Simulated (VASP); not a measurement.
# Timings for La2S3O12: PBE and r²SCAN

The system is a periodic cell of composition La2S3O12. A run at the r²SCAN level (34 atoms, 3×3×3 k mesh) needed 6.5 min in VASP, on one NVIDIA H100 GPU and 1 MPI rank on an AMD EPYC 7R13 (Zen 3).

Cell: 34 atoms, space group R-3c, edges of 9.926 Å, angles of 58.4°, 19.59 Å³ per atom. Single points with forces, stress and field gradients, computed with VASP 6.6.1. Settings: plane waves to 520 eV with PAW (La, O, S); a 3×3×3 k mesh; no spin polarisation.
- PBE: 30 min with 1 MPI rank on an Intel Xeon 6975P-C (Granite Rapids); gap 4.83 eV, pressure 0.3 GPa, largest force 0.148 eV/Å
- r²SCAN: 6.5 min on one NVIDIA H100 GPU and 1 MPI rank on an AMD EPYC 7R13 (Zen 3); gap 5.59 eV, pressure −2.4 GPa, largest force 0.752 eV/Å

No cost ratio is given, since the runs differ in hardware. The gap is 0.76 eV wider with r²SCAN than with PBE. The time of r²SCAN includes a first step with PBE, which took 1.7 min. A busy host probably lengthened the run of PBE.

Each step of the r²SCAN run was launched with `mpirun -np 1 vasp_std > vasp.out`.

Times are wall-clock times, each measured once on a shared host, where other jobs can slow it. Other jobs may have used the GPU too. Gaps are read on the k mesh, which can miss the band edges. Results belong to these settings; their convergence is not shown here.
